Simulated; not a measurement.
# Timings for AlH4O2Cl: r²SCAN and PBE0

AlH4O2Cl has 8 atoms, and is taken here as neutral and with spin multiplicity 1. A geometry optimisation at the PBE0/6-31G* level (76 basis functions) took 2.5 min, on 1 thread of an Arm Neoverse V1.

Neighbour distances at the start: Al–O 1.70 to 1.71 Å, Cl–H 1.33 Å, Al–H 1.57 Å, O–H 0.96 Å. No bond of normal length joins AlH3O2 and HCl, which come within 1.86 Å. Geometry optimisation, computed with an electronic-structure code. Settings: 6-31G* (76 functions). PBE0 took 2.5 min on 1 thread of an Arm Neoverse V1. Result: energy −855.15737 hartree, dipole 3.45 D.

Neighbour distances at the start: Al–O 1.69 to 1.70 Å, Cl–H 1.34 Å, Al–H 1.57 Å, O–H 0.96 Å. No bond of normal length joins AlH3O2 and HCl, which come within 1.86 Å. Geometry optimisation, computed with an electronic-structure code. Settings: def2-mTZVP (104 functions). r²SCAN took 73 s on 4 threads of an Arm Neoverse V2. Result: energy −855.57820 hartree, dipole 3.65 D.

The PBE0/6-31G* run was launched with `dft run input.yaml --threads 1 --pin off --max-ram 2048MiB --backend cpu --events-out ev --progress --plain --runs-dir out`.

Each time is the wall time of a single run on a shared host, where other jobs can slow it. The times of the program are those of a development build of December 2026. Unless noted, its times include a search for a lower state from other starts. Results belong to these settings; their convergence is not shown here.
